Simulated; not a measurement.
# The cost of calculations on ZnN4H14O2

ZnN4H14O2 has 21 atoms, and is taken here as neutral and with spin multiplicity 1. A run at the RPA@PBE/def2-TZVP level (318 basis functions) finished in 13 s, on 4 threads of an Arm Neoverse V2, building on an earlier run. Every run below took under a minute.

Neighbour distances: Zn–O 1.90 to 1.93 Å, Zn–N 2.11 to 2.12 Å, O–H 0.97 Å, N–H 1.02 to 1.05 Å. No bond of normal length joins ZnN2H8O2, NH3 and NH3, which come within 1.81 Å. Single points, computed with an electronic-structure code. Settings: no search from other starts. Hardware for each run: 4 threads of an Arm Neoverse V2.

| Method | Basis | Energy (hartree) | Correlation energy (hartree) | HOMO–LUMO gap (eV) | Dipole (D) | Wall time | Notes |
| --- | --- | --- | --- | --- | --- | --- | --- |
| BLYP-D4 | def2-TZVP (318 functions) | −2157.54148 | – | 4.02 | – | 4.1 s | started from an earlier run |
| PBE-D4 | def2-TZVP (318 functions) | −2156.85213 | – | 4.13 | 4.05 | 4.9 s | started from an earlier run; also forces |
| r²SCAN-D4 | def2-TZVP (318 functions) | −2157.33765 | – | 5.00 | – | 8.0 s | started from an earlier run |
| HF | STO-3G (62 functions) | −2127.84186 | – | 10.68 | – | 0.60 s |  |
| PBE0-D4 | def2-TZVP (318 functions) | −2156.88367 | – | 6.53 | – | 9.5 s | started from an earlier run |
| r²SCANh-D4 | def2-TZVP (318 functions) | −2157.29920 | – | 5.86 | – | 11 s | started from an earlier run |
| ωB97M-V | def2-TZVP (318 functions) | −2157.28694 | – | 10.33 | – | 21 s | started from an earlier run |
| MP2 | def2-TZVP (318 functions) | −2155.56051 | −1.84748 | – | – | 9.0 s | 15 frozen orbitals; started from an earlier run |
| RPA@PBE | def2-TZVP (318 functions) | −2156.37112 | −2.76840 | – | – | 13 s | 15 frozen orbitals; started from an earlier run |

No ratio to PBE-D4/def2-TZVP is drawn for the higher levels, since the runs differ in settings.

The RPA@PBE/def2-TZVP run was launched with `dft run in.yaml --threads 4 --pin off --events-out ev --progress --plain --max-ram 4787MiB`.

Each time is the wall time of a single run on a host shared with other jobs, which makes it rough. The program was a development build of December 2026, and later builds may differ in speed. The results hold for the settings shown, and need not be converged.
